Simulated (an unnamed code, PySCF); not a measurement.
# How long does CCSD(T) take for C4H7ClSSi?

C4H7ClSSi (SMILES C[Si](C)(Cl)C=C=S) has 14 atoms, and is taken here as neutral and with spin multiplicity 1. A run at the CCSD(T)/def2-SVP level (145 basis functions) took 26 s in the unnamed code, on 4 threads of an Arm Neoverse V2.

Neighbour distances include: Si–Cl 2.08 Å, C–S 1.56 Å, Si–C 1.86 to 1.88 Å, C–C 1.31 Å. Single points, computed with the unnamed code. Each run used 4 threads of an Arm Neoverse V2.
- MP2 (def2-TZVPP, 348 functions; 19 frozen orbitals): 14 s; energy −1302.79601 hartree, correlation energy −1.14026 hartree
- CCSD(T) (def2-SVP, 145 functions; 19 frozen orbitals): 26 s; energy −1302.08283 hartree, correlation energy −1.00290 hartree

No ratio is drawn from the two times, since the runs differ in settings.

Another geometry was used too. Neighbour distances include: Si–Cl 2.04 Å, C–S 1.56 Å, Si–C 1.90 Å, C–C 1.29 Å. NMR calculation, computed with PySCF 2.14.0 (with in-house routines). Settings: pcSseg-1 (175 functions); density fitting; PBE0. Result: mean C shielding 111.4 ppm, mean H shielding 30.67 ppm, HOMO–LUMO gap 4.56 eV.

Neighbour distances include: Si–Cl 2.04 Å, C–S 1.56 Å, Si–C 1.90 Å, C–C 1.29 Å. Single point, run with the unnamed code. Settings: def2-SVP (145 functions); no search from other starts. r²SCAN-D4 took 2.3 s on 4 threads of an Arm Neoverse V2. Result: energy −1303.92681 hartree.

The CCSD(T)/def2-SVP run was launched with `dft run input.yaml --threads 4 --pin off --max-ram 7830MiB --events-out events.jsonl --progress --plain --runs-dir runs`.

Times are wall-clock times, each measured once on a shared host, where other jobs can slow it. The unnamed code was a development build of December 2026, and later builds may differ in speed. Unless noted, its times include a search for a lower state from other starts. Results belong to these settings; their convergence is not shown here.
